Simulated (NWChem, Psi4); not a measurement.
# The cost of calculations on SiHOBr

SiHOBr (SMILES O[Si]Br) has 4 atoms, and is taken here as neutral and with spin multiplicity 1. A run at the CCSD/aug-cc-pVDZ level (95 basis functions) finished in 32 s in Psi4, on 1 thread of an Intel Xeon 6975P-C (Granite Rapids).

Neighbour distances: Si–Br 2.29 Å, Si–O 1.64 Å, O–H 0.96 Å. Single points, computed with Psi4 1.11.

| Method | Basis | Energy (hartree) | Correlation energy (hartree) | HOMO–LUMO gap (eV) | Dipole (D) | Wall time | Hardware | Notes |
| --- | --- | --- | --- | --- | --- | --- | --- | --- |
| HF | 3-21G (46 functions) | −2922.53377 | – | 10.68 | 1.48 | 2.5 s | 1 thread, Intel Xeon 6975P-C (Granite Rapids) | also forces |
| B3LYP | 6-31G* (71 functions) | −2939.25842 | – | 5.04 | 1.28 | 7.5 s | 1 thread, Intel Xeon 6975P-C (Granite Rapids) | Cartesian functions; also forces |
| HSE06 | aug-cc-pVDZ (95 functions) | −2939.02719 | – | 4.57 | 0.98 | 1.7 min | 1 thread, Intel Xeon 6975P-C (Granite Rapids) | also forces |
| PBE0-D2 | aug-cc-pVTZ-DK (178 functions) | −2971.87821 | – | 5.35 | 0.94 | 12 s | 1 thread, Intel Xeon 6975P-C (Granite Rapids) | sfX2C; density fitting |
| DSD-PBEP86 | aug-cc-pVDZ (95 functions) | −2938.19545 | – | – | – | 29 s | 1 thread, Intel Xeon Platinum 8375C (Ice Lake) | 15 frozen orbitals; density fitting for correlation |
| MP2 | aug-cc-pVDZ (95 functions) | −2937.26932 | −0.42408 | – | – | 51 s | 1 thread, Intel Xeon Platinum 8259CL (Cascade Lake) | 15 frozen orbitals |
| MP3 | aug-cc-pVDZ (95 functions) | −2937.28540 | −0.44016 | – | – | 34 s | 1 thread, Intel Xeon Platinum 8375C (Ice Lake) | 15 frozen orbitals |
| CCSD | aug-cc-pVDZ (95 functions) | −2937.29136 | −0.44613 | – | – | 32 s | 1 thread, Intel Xeon 6975P-C (Granite Rapids) | 15 frozen orbitals |

No ratio to HF/3-21G is drawn for the higher levels, since the runs differ in hardware or settings. MP2/aug-cc-pVDZ gives 95 % of the correlation energy of CCSD/aug-cc-pVDZ.

The geometry is the same as above. Single points, computed with NWChem 7.3.0.

| Method | Basis | Energy (hartree) | Correlation energy (hartree) | Notes |
| --- | --- | --- | --- | --- |
| r²SCAN-D3(BJ) | def2-SVPD | −2939.01342 | – |  |
| MP2 | jorge-DZP (87 functions) | −2937.39404 | −0.61125 | 15 frozen orbitals |

The CCSD/aug-cc-pVDZ run was launched with `python run.py`.

Times are wall-clock times, each measured once on a shared host, where other jobs can slow it. Results belong to these settings; their convergence is not shown here.
